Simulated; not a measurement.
# SiH4F at 11 levels of theory: results, times and hardware

SiH4F has 6 atoms, and is taken here as neutral and with spin multiplicity 2. A run at the CCSD(T)/def2-TZVPP level (129 basis functions) took 18 s, on 2 threads of an Intel Xeon Platinum 8488C (Sapphire Rapids). Every run below took under a minute.

Neighbour distances: Si–F 1.60 Å, Si–H 1.49 Å, H–H 0.75 Å. No bond of normal length joins H2 and SiH2F, which come within 2.95 Å. Single points, run with an electronic-structure code. Settings: unrestricted. Each one ran with 2 threads of an Intel Xeon Platinum 8488C (Sapphire Rapids).

| Method | Basis | Energy (hartree) | Correlation energy (hartree) | Wall time | Notes |
| --- | --- | --- | --- | --- | --- |
| LDA | def2-TZVPP (129 functions) | −389.90824 | – | 0.60 s |  |
| PBE-D4 | def2-TZVPP (129 functions) | −391.50846 | – | 1.1 s |  |
| B97M-V | def2-TZVPP (129 functions) | −391.64796 | – | 3.8 s |  |
| r²SCAN-D4 | def2-TZVPP (129 functions) | −391.69384 | – | 2.3 s |  |
| B3LYP-D4 | def2-TZVPP (129 functions) | −391.79728 | – | 1.3 s |  |
| PBE0-D4 | def2-TZVPP (129 functions) | −391.53951 | – | 1.5 s |  |
| ωB97M-V | def2-TZVPP (129 functions) | −391.69631 | – | 4.5 s |  |
| B2PLYP | def2-TZVPP (129 functions) | −391.58541 | – | 2.4 s | 6 frozen orbitals |
| MP2 | def2-QZVPP (247 functions) | −391.17693 | −0.42341 | 5.5 s | 6 frozen orbitals |
| RPA@PBE | def2-TZVPP (129 functions) | −391.38025 | −0.67446 | 2.6 s | 6 frozen orbitals |
| CCSD(T) | def2-TZVPP (129 functions) | −391.16353 | −0.42511 | 18 s | 6 frozen orbitals |

No ratio to PBE-D4/def2-TZVPP is drawn for the higher levels, because of different settings or searches for a lower state.

The CCSD(T)/def2-TZVPP run was launched with `dft run in.yaml --threads 2 --pin off --events-out ev --progress --plain --max-ram 4352MiB`.

Times are wall-clock times, each measured once on a shared host, where other jobs can slow it. The program was a development build of December 2026, and later builds may differ in speed. Unless noted, its times include a search for a lower state from other starts. Results belong to these settings; their convergence is not shown here.
